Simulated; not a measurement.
# C2H4O3Zr: results and run times by method

C2H4O3Zr (SMILES C#[C][Zr]([OH])([OH])[OH]) has 10 atoms, and is taken here as neutral and with spin multiplicity 1. A run at the CCSD(T)/def2-TZVPP level (267 basis functions) finished in 7.2 min, on 4 threads of an Arm Neoverse V2. Every run below took under ten minutes.

Neighbour distances include: Zr–O 1.92 Å, Zr–C 2.21 Å, C–C 1.22 Å, O–H 0.95 Å. Single points, computed with an electronic-structure code. Settings: core potential. Each run used 4 threads of an Arm Neoverse V2.

| Method | Basis | Energy (hartree) | Correlation energy (hartree) | HOMO–LUMO gap (eV) | Dipole (D) | Wall time | Notes |
| --- | --- | --- | --- | --- | --- | --- | --- |
| LDA | def2-TZVPP (267 functions) | −349.19094 | – | 4.85 | – | 1.3 s |  |
| revPBE-D4 | def2-TZVPP (267 functions) | −351.59630 | – | 4.91 | – | 2.8 s |  |
| B97M-V | def2-TZVPP (267 functions) | −351.57689 | – | 5.31 | – | 11 s |  |
| r²SCAN-D4 | def2-TZVPP (267 functions) | −351.50421 | – | 5.32 | 2.59 | 6.0 s | also forces |
| HSE06-D4 | def2-TZVPP (267 functions) | −351.26828 | – | 6.18 | – | 3.4 s |  |
| LC-ωPBE | def2-TZVPP (267 functions) | −351.45038 | – | 11.69 | – | 3.0 s |  |
| PBE0-D4 | def2-TZVPP (267 functions) | −351.28427 | – | 6.96 | – | 3.3 s |  |
| PBE-QIDH | def2-TZVPP (267 functions) | −351.17981 | – | – | – | 7.0 s | 5 frozen orbitals |
| MP2 | def2-SVPD (175 functions) | −350.26465 | −1.14578 | – | – | 6.5 s | no frozen orbitals; also forces |
| RPA@PBE | def2-TZVPP (267 functions) | −351.47854 | −2.08089 | – | – | 7.5 s | 5 frozen orbitals |
| CCSD(T) | def2-TZVPP (267 functions) | −350.92177 | −1.43776 | – | – | 7.2 min | 5 frozen orbitals |

With matching settings and hardware, PBE-QIDH/def2-TZVPP took about 5.4 times as long as LDA/def2-TZVPP, RPA@PBE/def2-TZVPP about 5.8 times and CCSD(T)/def2-TZVPP about 330 times. No ratio to LDA/def2-TZVPP is drawn for r²SCAN-D4/def2-TZVPP or MP2/def2-SVPD, since the runs differ in settings.

The CCSD(T)/def2-TZVPP run was launched with `dft run in.yaml --threads 4 --pin off --events-out ev --progress --plain --max-ram 11315MiB`.

Times are wall-clock times, each measured once on a shared host, where other jobs can slow it. The times of the program are those of a development build of December 2026. Unless noted, its times include a search for a lower state from other starts. Results belong to these settings; their convergence is not shown here.
